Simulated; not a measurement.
# CH5FNO: results and run times by method

CH5FNO (SMILES O.[NH2+]=CF) has 9 atoms, and is taken here with a charge of +1 and with spin multiplicity 1. A run at the r²SCAN-D4/def2-SVP level (81 basis functions) took 1.1 s, on 2 threads of an Arm Neoverse V2.

Neighbour distances include: C–F 1.30 Å, C–N 1.30 Å, O–H 0.97 Å, N–H 1.01 to 1.02 Å. No bond of normal length joins CH3FN and H2O, which come within 1.92 Å. Single points, computed with an electronic-structure code. Each run used 2 threads of an Arm Neoverse V2.
- r²SCAN-D4 (def2-SVP, 81 functions; no search from other starts): 1.1 s; energy −270.31168 hartree
- HF (STO-3G, 25 functions): 0.08 s; energy −265.70021 hartree

No cost ratio is given, since the runs differ in settings.

The r²SCAN-D4/def2-SVP run was launched with `dft run input.yaml --threads 2 --pin off --max-ram 4350MiB --events-out events.jsonl --progress --plain --runs-dir runs`.

Times are wall-clock times, each measured once on a shared host, where other jobs can slow it. The times of the program are those of a development build of December 2026. Unless noted, its times include a search for a lower state from other starts. The results hold for the settings shown, and need not be converged.
